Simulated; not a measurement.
# How long does B3LYP take for NaSi7O15?

The system is a supercell of composition NaSi7O15. A run at the B3LYP level (23 atoms, 1×1×1 shifted k mesh) took 77 s, on 8 threads of an Arm Neoverse V2, building on an earlier run. Every run below took under five minutes.

Cell: 23 atoms, edges of 8.726, 8.726 and 7.186 Å, angles of 65.7°, 65.7° and 48.6°, 15.93 Å³ per atom. Single points with forces, run with an electronic-structure code. Settings: plane waves to 420 eV with PAW (an earlier set); a 1×1×1 shifted k mesh; spin-polarised; total moment held; started from an earlier run. Each run used 8 threads of an Arm Neoverse V2.
- PBE (also populations, field gradients and analysis of states): 3.4 s; gap 0.12 eV, largest force 0.025 eV/Å, net moment 1.00 μB
- B3LYP: 77 s; gap 0.97 eV, largest force 1.163 eV/Å, net moment 1.00 μB

No ratio is drawn from the two times, since the runs differ in settings. From PBE to B3LYP the gap goes from 0.12 to 0.97 eV. At one k point in this cell, the results of B3LYP may be off.

The B3LYP run was launched with `dft run input.yaml --threads 8 --pin off --max-ram 19783MiB --backend cpu --events-out ev --progress --plain --runs-dir out`.

Times are wall-clock times, each measured once on a host shared with other jobs, which makes it rough. The program was a development build of December 2026, and later builds may differ in speed. With spin, its times can include a search for a lower state. Gaps lie between the cell's highest filled and lowest empty level on the k mesh. The 1×1×1 mesh is coarse, and a denser one would cost more. Results belong to these settings; their convergence is not shown here.
